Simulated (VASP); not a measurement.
How long does r²SCAN take for PtPdAsS2?

The system is a periodic cell of composition PtPdAsS2. A run at the r²SCAN level (10 atoms, 5×5×3 k mesh) finished in 20 min in VASP, with 1 MPI rank on an AMD EPYC 7R43 (Zen 3).

Cell: 10 atoms, edges of 3.797, 8.245 and 5.915 Å, angles of 90°, 90° and 76.7°, 18.02 Å³ per atom. Single points with forces and stress, computed with VASP 6.6.1. Settings: plane waves to 520 eV with PAW (As, Pd, Pt, S); a 5×5×3 k mesh; no spin polarisation. Each one ran with 1 MPI rank on an AMD EPYC 7R43 (Zen 3).

Method  Gap (eV)  Pressure (GPa)  Largest force (eV/Å)  Wall time
revPBE  none      8.8             2.047                 7.1 min
r²SCAN  none      4.2             1.989                 20 min

No cost ratio is given, because of possibly different loads on the hosts. The forces show that the atoms are well away from equilibrium. The time of r²SCAN includes a first step with PBE, which took 4.7 min. A busy host probably lengthened the runs of revPBE and r²SCAN.

Each step of the r²SCAN run was launched with:
    mpirun -np 1 vasp_std > vasp.out

Each time is the wall time of a single run on a host shared with other jobs, which makes it rough. Results belong to these settings; their convergence is not shown here.
